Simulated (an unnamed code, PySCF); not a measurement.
# The cost of calculations on CH6OSi

CH6OSi has 9 atoms, and is taken here as neutral and with spin multiplicity 1. A run at the CCSD(T)/def2-QZVPP level (364 basis functions) finished in 7.5 s in the unnamed code, on one NVIDIA H100 GPU and 4 threads of an AMD EPYC 7R13 (Zen 3).

Neighbour distances: Si–O 1.64 Å, C–O 1.41 Å, Si–H 1.48 to 1.49 Å, C–H 1.09 to 1.10 Å. The geometry need not be a minimum. Single points, run with the unnamed code. Hardware for each run: 4 threads of an Arm Neoverse V2.

| Method | Basis | Energy (hartree) | Correlation energy (hartree) | HOMO–LUMO gap (eV) | Wall time | Notes |
| --- | --- | --- | --- | --- | --- | --- |
| LDA | def2-TZVPP (188 functions) | −404.39041 | – | – | 0.60 s |  |
| PBE-D4 | def2-TZVPP (188 functions) | −406.21259 | – | – | 0.95 s |  |
| B97M-V | def2-TZVPP (188 functions) | −406.40868 | – | – | 4.5 s |  |
| r²SCAN-D4 | def2-TZVPP (188 functions) | −406.41505 | – | – | 2.0 s |  |
| B3LYP-D4 | def2-TZVPP (188 functions) | −406.54573 | – | – | 1.3 s |  |
| PBE0-D4 | def2-TZVPP (188 functions) | −406.25239 | – | 8.48 | 1.4 s |  |
| ωB97M-V | def2-TZVPP (188 functions) | −406.42759 | – | – | 3.9 s |  |
| B2PLYP | def2-TZVPP (188 functions) | −406.29710 | – | – | 2.0 s | 7 frozen orbitals |
| MP2 | def2-QZVPP (364 functions) | −405.84195 | −0.58395 | – | 7.5 s | 7 frozen orbitals |
| RPA@PBE | def2-TZVPP (188 functions) | −406.13666 | −0.93441 | – | 2.1 s | 7 frozen orbitals |
| CCSD(T) | def2-TZVPP (188 functions) | −405.84286 | −0.60021 | – | 20 s | 7 frozen orbitals |

At the same numerical settings on the same kind of machine, B2PLYP/def2-TZVPP took about 0.46 times as long as B97M-V/def2-TZVPP, RPA@PBE/def2-TZVPP about 0.46 times and CCSD(T)/def2-TZVPP about 4.4 times. A ratio under one can come from fewer iterations or a quieter host. No ratio to B97M-V/def2-TZVPP is drawn for MP2/def2-QZVPP, since the runs differ in settings.

Neighbour distances at the start: Si–O 1.68 Å, C–O 1.41 Å, Si–H 1.50 to 1.51 Å, C–H 1.11 to 1.12 Å. Geometry optimisations, computed with the unnamed code.

| Method | Basis | Energy (hartree) | Dipole (D) | Wall time | Hardware | Notes |
| --- | --- | --- | --- | --- | --- | --- |
| LDA | def2-SVP (76 functions) | −404.14138 | 1.03 | 3.8 s | 2 threads, Intel Xeon Platinum 8488C (Sapphire Rapids) |  |
| r²SCAN-D4 | def2-TZVPP (188 functions) | −406.41513 | 1.13 | 25 s | 4 threads, Intel Xeon at 2.5 GHz (Skylake/Cascade Lake) |  |
| B3LYP-D4 | def2-TZVPP (188 functions) | −406.54587 | 1.14 | 27 s | 4 threads, Intel Xeon at 2.5 GHz (Skylake/Cascade Lake) |  |
| B2PLYP | def2-TZVPP (188 functions) | −406.29730 | – | 82 s | 4 threads, Arm Neoverse N1 | 7 frozen orbitals |

No ratio to LDA/def2-SVP is drawn for r²SCAN-D4/def2-TZVPP, B3LYP-D4/def2-TZVPP or B2PLYP/def2-TZVPP, since the runs differ in hardware and settings.

Neighbour distances: Si–O 1.64 Å, C–O 1.41 Å, Si–H 1.48 to 1.49 Å, C–H 1.09 to 1.10 Å. Single points, computed with PySCF 2.14.0. Settings: def2-TZVPP (188 functions); density fitting. Hardware for each run: 2 threads of an Arm Neoverse V1.

| Method | Energy (hartree) | Correlation energy (hartree) | HOMO–LUMO gap (eV) | Dipole (D) | Notes |
| --- | --- | --- | --- | --- | --- |
| PBE-D4 | −406.21269 | – | 6.08 | 1.04 |  |
| r²SCAN-D4 | −406.41513 | – | 6.88 | 1.08 |  |
| ωB97M-V | −406.42768 | – | 12.51 | 1.12 |  |
| PBE-QIDH | −406.15112 | – | – | – | 7 frozen orbitals |
| MP2 | −405.78635 | −0.54374 | – | – | 7 frozen orbitals |
| CCSD(T) | −405.84325 | −0.60063 | – | – | 7 frozen orbitals |

MP2 gives 91 % of the correlation energy of CCSD(T).

Neighbour distances: Si–O 1.64 Å, C–O 1.41 Å, Si–H 1.48 to 1.49 Å, C–H 1.09 to 1.10 Å. The geometry need not be a minimum. Single points, run with the unnamed code.

| Method | Basis | Energy (hartree) | Correlation energy (hartree) | Wall time | Hardware | Notes |
| --- | --- | --- | --- | --- | --- | --- |
| PBE-D4 | def2-TZVPP (188 functions) | −406.21259 | – | 0.80 s | 4 threads, AMD EPYC 7R13 (Zen 3) |  |
| CCSD(T) | def2-QZVPP (364 functions) | −405.89438 | −0.63638 | 7.5 s | 1 × NVIDIA H100 + 4 threads, AMD EPYC 7R13 (Zen 3) | 7 frozen orbitals |

No cost ratio is given, since the runs differ in hardware and settings.

The CCSD(T)/def2-QZVPP run was launched with `dft run in.yaml --threads 4 --pin off --events-out ev --progress --plain --max-ram 41984MiB --backend cuda --devices 0, --max-vram 37GiB`.

Each time is the wall time of a single run on a host shared with other jobs, which makes it rough. Other jobs may have used the GPU too. The unnamed code was a development build of December 2026, and later builds may differ in speed. Unless noted, its times include a search for a lower state from other starts. Results belong to these settings; their convergence is not shown here.
